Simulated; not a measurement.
CH4Cl2Zn at 12 levels of theory: results, times and hardware

CH4Cl2Zn has 8 atoms, and is taken here as neutral and with spin multiplicity 1. A run at the CCSD(T)/def2-TZVPP level (235 basis functions) finished in 80 s, on 8 threads of an Intel Xeon at 2.5 GHz.

Neighbour distances include: Zn–Cl 2.11 to 2.47 Å, Zn–C 2.05 Å, Zn–H 1.86 Å, Cl–H 1.52 Å. The geometry comes from a search for a transition state. Single points, run with an electronic-structure code. Hardware for each run: 8 threads of an Intel Xeon at 2.5 GHz.

Method     Basis                       Energy (hartree)  Correlation energy (hartree)  HOMO–LUMO gap (eV)  Wall time  Notes
LDA        def2-TZVPP (235 functions)  −2734.14051       –                             –                   2.0 s
PBE-D4     def2-TZVPP (235 functions)  −2739.69779       –                             –                   3.0 s
B97M-V     def2-TZVPP (235 functions)  −2739.79730       –                             –                   8.0 s
r²SCAN-D4  def2-TZVPP (235 functions)  −2740.29885       –                             –                   4.5 s
HF         STO-3G (45 functions)       −2706.10427       –                             –                   1.8 s
B3LYP-D4   def2-TZVPP (235 functions)  −2740.48547       –                             –                   4.2 s
PBE0-D4    def2-TZVPP (235 functions)  −2739.79664       –                             7.29                4.9 s
ωB97M-V    def2-TZVPP (235 functions)  −2740.21698       –                             –                   7.5 s
B2PLYP     def2-TZVPP (235 functions)  −2739.80848       –                             –                   6.0 s      20 frozen orbitals
MP2        def2-QZVPP (417 functions)  −2738.32090       −1.18728                      –                   22 s       20 frozen orbitals
RPA@PBE    def2-TZVPP (235 functions)  −2738.60648       −1.61795                      –                   4.9 s      20 frozen orbitals
CCSD(T)    def2-TZVPP (235 functions)  −2738.20013       −1.13697                      –                   80 s       20 frozen orbitals

On like hardware and at like settings, B2PLYP/def2-TZVPP took about 2.0 times as long as PBE-D4/def2-TZVPP, RPA@PBE/def2-TZVPP about 1.6 times and CCSD(T)/def2-TZVPP about 26 times. No ratio to PBE-D4/def2-TZVPP is drawn for MP2/def2-QZVPP, since the runs differ in settings.

The CCSD(T)/def2-TZVPP run was launched with:
    dft run in.yaml --threads 8 --pin off --events-out ev --progress --plain --max-ram 19148MiB

Each time is the wall time of a single run on a host shared with other jobs, which makes it rough. The times of the program are those of a development build of December 2026. Unless noted, its times include a search for a lower state from other starts. The results hold for the settings shown, and need not be converged.
